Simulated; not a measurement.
# The cost of calculations on C3H4BrF3Si

C3H4BrF3Si (SMILES CC(F)=C[Si](F)(F)Br) has 12 atoms, and is taken here as neutral and with spin multiplicity 1. A run at the CCSD(T)/def2-SVP level (154 basis functions) needed 59 s, on 4 threads of an Arm Neoverse V1.

Neighbour distances include: Si–Br 2.21 Å, Si–F 1.61 to 1.62 Å, Si–C 1.82 Å, C–F 1.34 Å. Single points, computed with an electronic-structure code. Each run used 4 threads of an Arm Neoverse V1.
- MP2 (def2-TZVPP, 332 functions; 20 frozen orbitals): 11 s; energy −3277.59559 hartree, correlation energy −1.61745 hartree
- CCSD(T) (def2-SVP, 154 functions; 20 frozen orbitals): 59 s; energy −3276.37674 hartree, correlation energy −1.34063 hartree

No ratio is drawn from the two times, since the runs differ in settings.

Another geometry was used too. Neighbour distances include: Si–Br 2.17 Å, Si–F 1.59 Å, Si–C 1.85 Å, C–F 1.35 Å. Single point, run with an electronic-structure code. Settings: def2-SVP (154 functions); no search from other starts. r²SCAN-D4 took 2.3 s on 4 threads of an Arm Neoverse V1. Result: energy −3279.12481 hartree.

The CCSD(T)/def2-SVP run was launched with `dft run input.yaml --threads 4 --pin off --max-ram 7830MiB --events-out events.jsonl --progress --plain --runs-dir runs`.

Each time is the wall time of a single run on a shared host, where other jobs can slow it. The program was a development build of December 2026, and later builds may differ in speed. Unless noted, its times include a search for a lower state from other starts. Results belong to these settings; their convergence is not shown here.
